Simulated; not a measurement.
# The cost of calculations on CH3FIIn

CH3FIIn (SMILES F[CH2][InH][I]) has 7 atoms, and is taken here as neutral and with spin multiplicity 1. A run at the CCSD(T)/def2-TZVPP level (204 basis functions) needed 4.1 min, on 2 threads of an Arm Neoverse V2. Every run below took under five minutes.

Neighbour distances include: In–I 2.68 Å, In–C 2.17 Å, C–F 1.38 Å, In–H 1.71 Å. Single points, run with an electronic-structure code. Settings: core potential. Each one ran with 2 threads of an Arm Neoverse V2.

| Method | Basis | Energy (hartree) | Correlation energy (hartree) | HOMO–LUMO gap (eV) | Dipole (D) | Wall time | Notes |
| --- | --- | --- | --- | --- | --- | --- | --- |
| BLYP-D4 | def2-TZVPP (204 functions) | −627.56429 | – | 3.40 | – | 3.1 s |  |
| revPBE-D4 | def2-TZVPP (204 functions) | −627.74018 | – | 3.58 | – | 2.6 s |  |
| B97M-V | def2-TZVPP (204 functions) | −627.63130 | – | 3.83 | – | 14 s |  |
| r²SCAN-D4 | def2-TZVPP (204 functions) | −627.80499 | – | 4.02 | 1.19 | 6.5 s | also forces |
| HSE06-D4 | def2-TZVPP (204 functions) | −627.54683 | – | 4.59 | – | 4.4 s |  |
| PBE0-D4 | def2-TZVPP (204 functions) | −627.55623 | – | 5.34 | – | 4.1 s |  |
| ωB97X-V | def2-TZVPP (204 functions) | −627.60407 | – | 9.32 | – | 12 s |  |
| PBE-QIDH | def2-TZVPP (204 functions) | −627.17576 | – | – | – | 8.5 s | 10 frozen orbitals |
| MP2 | def2-QZVPP (368 functions) | −626.61610 | −1.59531 | – | – | 19 s | 10 frozen orbitals |
| RPA@PBE | def2-TZVPP (204 functions) | −626.63354 | −1.67952 | – | – | 8.0 s | 10 frozen orbitals |
| CCSD(T) | def2-TZVPP (204 functions) | −626.22614 | −1.21400 | – | – | 4.1 min | 10 frozen orbitals |

At the same numerical settings on the same kind of machine, PBE-QIDH/def2-TZVPP took about 2.8 times as long as BLYP-D4/def2-TZVPP, RPA@PBE/def2-TZVPP about 2.6 times and CCSD(T)/def2-TZVPP about 79 times. No ratio to BLYP-D4/def2-TZVPP is drawn for r²SCAN-D4/def2-TZVPP or MP2/def2-QZVPP, since the runs differ in settings.

The CCSD(T)/def2-TZVPP run was launched with `dft run in.yaml --threads 2 --pin off --events-out ev --progress --plain --max-ram 4352MiB`.

Times are wall-clock times, each measured once on a shared host, where other jobs can slow it. The program was a development build of December 2026, and later builds may differ in speed. Unless noted, its times include a search for a lower state from other starts. The results hold for the settings shown, and need not be converged.
